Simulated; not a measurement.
# How long does PBE0 take for CH5NO?

CH5NO (SMILES NCO) has 8 atoms, and is taken here as neutral and with spin multiplicity 3, which need not be its ground state. A run at the PBE0/def2-TZVPD level (159 basis functions) finished in 11 s, on 2 threads of an Intel Xeon at 2.5 GHz (Skylake/Cascade Lake). Every run below took under a minute.

Neighbour distances include: C–O 1.42 Å, C–N 1.43 Å, O–H 0.96 Å, N–H 1.01 Å. Single point, run with an electronic-structure code. Settings: def2-TZVPD (159 functions); unrestricted. PBE0 took 11 s on 2 threads of an Intel Xeon at 2.5 GHz (Skylake/Cascade Lake). Result: energy −170.74234 hartree.

Another geometry was used too. Neighbour distances include: C–O 1.41 Å, C–N 1.43 Å, O–H 0.96 Å, N–H 1.01 Å. Single point, computed with an electronic-structure code. Settings: def2-SVP (67 functions); unrestricted; no search from other starts. r²SCAN-D4 took 4.0 s on 2 threads of an Intel Xeon at 2.5 GHz (Skylake/Cascade Lake). Result: energy −170.60997 hartree.

The PBE0/def2-TZVPD run was launched with `dft run input.yaml --threads 2 --pin off --max-ram 4350MiB --events-out events.jsonl --progress --plain --runs-dir runs`.

Times are wall-clock times, each measured once on a shared host, where other jobs can slow it. The times of the program are those of a development build of December 2026. Unless noted, its times include a search for a lower state from other starts. The results hold for the settings shown, and need not be converged.
